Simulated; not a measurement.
Pb6Bi2Te2S7 at 2 levels of theory: results, times and hardware

The system is a crystal of composition Pb6Bi2Te2S7. A run at the r²SCAN level (17 atoms, 8×8×8 k mesh) finished in 11 min, on 2 threads of an Arm Neoverse N1.

Starting cell: 17 atoms, space group R-3m, edges of 30.856 Å, angles of 7.9°, 28.19 Å³ per atom. Relaxation of the atoms, run with an electronic-structure code. Further output: populations and field gradients. Settings: plane waves to 420 eV with PAW; an 8×8×8 k mesh; no spin polarisation. PBE took 11 min on 2 threads of an Arm Neoverse N1. Result: gap 0.42 eV.

Cell: 17 atoms, space group R-3m, edges of 30.856 Å, angles of 7.9°, 28.19 Å³ per atom. Single point with forces, stress, populations and field gradients, computed with an electronic-structure code. Settings: plane waves to 500 eV with PAW; an 8×8×8 k mesh; no spin polarisation. r²SCAN took 11 min on 2 threads of an Arm Neoverse N1. Result: gap 0.67 eV, pressure 0.1 GPa, largest force 0.224 eV/Å.

The r²SCAN run was launched with:
    dft run input.yaml --threads 2 --pin off --max-ram 5120MiB --backend cpu --events-out ev --progress --plain --runs-dir out

Times are wall-clock times, each measured once on a host shared with other jobs, which makes it rough. The program was a development build of December 2026, and later builds may differ in speed. Gaps are read on the k mesh, which can miss the band edges. Results belong to these settings; their convergence is not shown here.
